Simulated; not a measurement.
What r²SCAN and CCSD(T) cost for C3H7FGeO2

C3H7FGeO2 (SMILES CC(=O)O[CH](F)[GeH3]) has 14 atoms, and is taken here as neutral and with spin multiplicity 1. A run at the CCSD(T)/def2-SVP level (151 basis functions) finished in 49 s, on 4 threads of an Arm Neoverse V1.

Neighbour distances include: Ge–C 2.02 Å, C–F 1.38 Å, C–O 1.20 to 1.41 Å, C–C 1.50 Å. Single points, run with an electronic-structure code. Each one ran with 4 threads of an Arm Neoverse V1.

Method   Basis                       Energy (hartree)  Correlation energy (hartree)  Wall time  Notes
MP2      def2-TZVPP (332 functions)  −2443.82581       −1.46672                      9.9 s      15 frozen orbitals
CCSD(T)  def2-SVP (151 functions)    −2442.92081       −1.26393                      49 s       15 frozen orbitals

No ratio is drawn from the two times, since the runs differ in settings.

Another geometry was used too. Neighbour distances include: Ge–C 2.01 Å, C–F 1.38 Å, C–O 1.20 to 1.40 Å, C–C 1.50 Å. Single point, computed with an electronic-structure code. Settings: def2-SVP (151 functions); no search from other starts. r²SCAN-D4 took 2.2 s on 4 threads of an Arm Neoverse V1. Result: energy −2445.08802 hartree.

The CCSD(T)/def2-SVP run was launched with:
    dft run input.yaml --threads 4 --pin off --max-ram 7830MiB --events-out events.jsonl --progress --plain --runs-dir runs

Each time is the wall time of a single run on a shared host, where other jobs can slow it. The times of the program are those of a development build of December 2026. Unless noted, its times include a search for a lower state from other starts. The results hold for the settings shown, and need not be converged.
